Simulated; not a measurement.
# Ti2S2 at 3 levels of theory: results, times and hardware

Ti2S2 has 4 atoms, and is taken here with a charge of −1 and with spin multiplicity 2. A run at the PBE0-D4/def2-TZVPD level (188 basis functions) took 38 s, on 4 threads of an Arm Neoverse V1. Every run below took under a minute.

Neighbour distances: Ti–Ti 2.21 Å, Ti–S 2.28 Å. Single points, computed with an electronic-structure code. Settings: def2-TZVPD (188 functions); unrestricted; no search from other starts. Hardware for each run: 4 threads of an Arm Neoverse V1.
- PBE-D4 (started from an earlier run): 20 s; energy −2494.72434 hartree
- r²SCAN-D4 (started from an earlier run): 43 s; energy −2495.36789 hartree
- PBE0-D4: 38 s; energy −2494.78333 hartree

No ratio to PBE-D4 is drawn for r²SCAN-D4 or PBE0-D4, because of different settings or a start from an earlier run. The highest filled level lies above zero in at least one run, where the extra charge is then held only by the finite basis. ⟨S²⟩ of the unrestricted determinant reaches 1.67, against 0.75 for a pure spin state.

The PBE0-D4 run was launched with `dft run in.yaml --threads 4 --pin off --events-out ev --progress --plain --max-ram 4787MiB`.

Times are wall-clock times, each measured once on a shared host, where other jobs can slow it. The program was a development build of December 2026, and later builds may differ in speed. Results belong to these settings; their convergence is not shown here.
